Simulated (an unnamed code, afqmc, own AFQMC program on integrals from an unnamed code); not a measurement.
Timings for WO: PBE, CCSDT(Q) and more

WO has 2 atoms, and is taken here as neutral and with spin multiplicity 3, which need not be its ground state. A run at the CCSDT(Q)/def2-TZVPP level (87 basis functions) needed 44 s in the unnamed code, on one NVIDIA H100 GPU and 1 thread of an AMD EPYC 7R13 (Zen 3).

Neighbour distances: W–O 1.70 Å. Single points, run with the unnamed code. Settings: unrestricted; core potential.

Method    Basis                       Energy (hartree)  Correlation energy (hartree)  Wall time  Hardware                                            Notes
PBE       def2-TZVPP (87 functions)   −142.25388        –                             10 s       1 thread, AMD EPYC 7R13 (Zen 3)
B97M-V    def2-TZVPP (87 functions)   −142.25009        –                             36 s       1 thread, AMD EPYC 7R13 (Zen 3)
r²SCAN    def2-TZVPP (87 functions)   −142.27887        –                             26 s       1 thread, AMD EPYC 7R13 (Zen 3)
HF        def2-TZVPP (87 functions)   −141.24826        –                             5.5 s      1 thread, AMD EPYC 7R13 (Zen 3)
B3LYP     def2-TZVPP (87 functions)   −142.31018        –                             2.4 s      1 thread, AMD EPYC 7R13 (Zen 3)
PBE0      def2-TZVPP (87 functions)   −142.18798        –                             2.6 s      1 thread, AMD EPYC 7R13 (Zen 3)
ωB97M-V   def2-TZVPP (87 functions)   −142.17176        –                             19 s       1 thread, AMD EPYC 7R13 (Zen 3)
B2PLYP    def2-TZVPP (87 functions)   −142.05490        –                             9.5 s      1 thread, AMD EPYC 7R13 (Zen 3)                     5 frozen orbitals
MP2       def2-SVPD (58 functions)    −141.47486        −0.33346                      2.7 s      1 thread, Arm Neoverse V2                           5 frozen orbitals
RPA@PBE   def2-TZVPP (87 functions)   −141.83794        −0.63898                      17 s       1 thread, AMD EPYC 7R13 (Zen 3)                     5 frozen orbitals
CCSD(T)   def2-TZVPP (87 functions)   −141.67150        −0.42324                      6.0 s      1 × NVIDIA H100 + 2 threads, AMD EPYC 7R13 (Zen 3)  5 frozen orbitals
CCSD(T)   def2-QZVPP (138 functions)  −141.70080        −0.44757                      52 s       1 × NVIDIA H100 + 2 threads, AMD EPYC 7R13 (Zen 3)  5 frozen orbitals
CCSDT(Q)  def2-TZVPP (87 functions)   −141.67539        −0.42713                      44 s       1 × NVIDIA H100 + 1 thread, AMD EPYC 7R13 (Zen 3)   5 frozen orbitals

No ratio to PBE/def2-TZVPP is drawn for the higher levels, because of different hardware or settings or searches for a lower state. ⟨S²⟩ of the unrestricted determinant reaches 2.62, against 2.00 for a pure spin state. CCSDT(Q)/def2-TZVPP lies 3.89 millihartree below CCSD(T)/def2-TZVPP. The T1 diagnostic reaches 0.086, so coupled cluster is less dependable here than usual.

The geometry is the same as above. Single point, computed with afqmc (an in-house AFQMC program). Settings: def2-TZVPP (87 functions); unrestricted; 12 correlated electrons; integrals made beforehand. AFQMC/CISD (phaseless, with the CISD trial state; statistical error 0.47 millihartree) result: energy −141.67214 hartree.

The CCSDT(Q)/def2-TZVPP run was launched with:
    dft run in.yaml --threads 1 --pin off --events-out ev --progress --plain --max-ram 15360MiB --backend cuda --devices 0, --max-vram 18GiB

Each time is the wall time of a single run on a shared host, where other jobs can slow it. Other jobs may have used the GPU too. The times of the unnamed code are those of a development build of December 2026. Unless noted, its times include a search for a lower state from other starts. Results belong to these settings; their convergence is not shown here.
